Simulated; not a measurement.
# What HF and r²SCAN cost for GaAlSnH3

GaAlSnH3 (SMILES [GaH][AlH][SnH]) has 6 atoms, and is taken here as neutral and with spin multiplicity 2. A run at the r²SCAN-D4/def2-SVP level (91 basis functions) took 2.2 s, on 2 threads of an Intel Xeon 6975P-C (Granite Rapids).

Neighbour distances include: Al–Sn 2.51 Å, Ga–Al 2.86 Å, Sn–H 1.93 Å, Ga–H 1.85 Å. Single points, run with an electronic-structure code. Settings: unrestricted. Each run used 2 threads of an Intel Xeon 6975P-C (Granite Rapids).
- r²SCAN-D4 (def2-SVP, 91 functions; no search from other starts; core potential): 2.2 s; energy −2383.01765 hartree
- HF (STO-3G, 57 functions): 23 s; energy −8104.88341 hartree

No ratio is drawn from the two times, since the runs differ in settings. ⟨S²⟩ of the unrestricted determinant reaches 2.19, against 0.75 for a pure spin state.

The r²SCAN-D4/def2-SVP run was launched with `dft run input.yaml --threads 2 --pin off --max-ram 4350MiB --events-out events.jsonl --progress --plain --runs-dir runs`.

Each time is the wall time of a single run on a host shared with other jobs, which makes it rough. The times of the program are those of a development build of December 2026. Unless noted, its times include a search for a lower state from other starts. Results belong to these settings; their convergence is not shown here.
